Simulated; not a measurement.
The cost of calculations on C3H5N

C3H5N (SMILES NC1C=C1) has 9 atoms, and is taken here as neutral and with spin multiplicity 1. A run at the CCSD(T)/def2-TZVPP level (194 basis functions) took 60 s, on 2 threads of an Arm Neoverse V1. Every run below took under five minutes.

Neighbour distances: C–N 1.44 Å, C–C 1.30 to 1.50 Å, N–H 1.01 Å, C–H 1.08 to 1.09 Å. Single points, computed with an electronic-structure code. Each one ran with 2 threads of an Arm Neoverse V1.

Method     Basis                       Energy (hartree)  Correlation energy (hartree)  HOMO–LUMO gap (eV)  Dipole (D)  Wall time  Notes
LDA        def2-TZVPP (194 functions)  −170.50207        –                             3.91                –           1.2 s
revPBE-D4  def2-TZVPP (194 functions)  −172.01563        –                             4.08                –           2.0 s
B97M-V     def2-TZVPP (194 functions)  −172.03714        –                             4.77                –           8.5 s
r²SCAN-D4  def2-TZVPP (194 functions)  −171.93925        –                             4.55                1.38        4.7 s      also forces
BHLYP-D4   def2-TZVPP (194 functions)  −171.93725        –                             8.88                –           2.5 s
HSE06-D4   def2-TZVPP (194 functions)  −171.83035        –                             5.68                –           2.8 s
PBE0-D4    def2-TZVPP (194 functions)  −171.84058        –                             6.47                –           2.5 s
PBE-QIDH   def2-TZVPP (194 functions)  −171.80655        –                             –                   –           4.7 s      4 frozen orbitals
MP2        def2-QZVPP (378 functions)  −171.67099        −0.74041                      –                   –           19 s       4 frozen orbitals
RPA@PBE    def2-TZVPP (194 functions)  −172.00210        −1.11497                      –                   –           4.6 s      4 frozen orbitals
CCSD(T)    def2-TZVPP (194 functions)  −171.67420        −0.75164                      –                   –           60 s       4 frozen orbitals

With matching settings and hardware, PBE-QIDH/def2-TZVPP took about 3.9 times as long as LDA/def2-TZVPP, RPA@PBE/def2-TZVPP about 3.8 times and CCSD(T)/def2-TZVPP about 50 times. No ratio to LDA/def2-TZVPP is drawn for r²SCAN-D4/def2-TZVPP or MP2/def2-QZVPP, since the runs differ in settings.

The CCSD(T)/def2-TZVPP run was launched with:
    dft run in.yaml --threads 2 --pin off --events-out ev --progress --plain --max-ram 4352MiB

Times are wall-clock times, each measured once on a shared host, where other jobs can slow it. The times of the program are those of a development build of December 2026. Unless noted, its times include a search for a lower state from other starts. The results hold for the settings shown, and need not be converged.
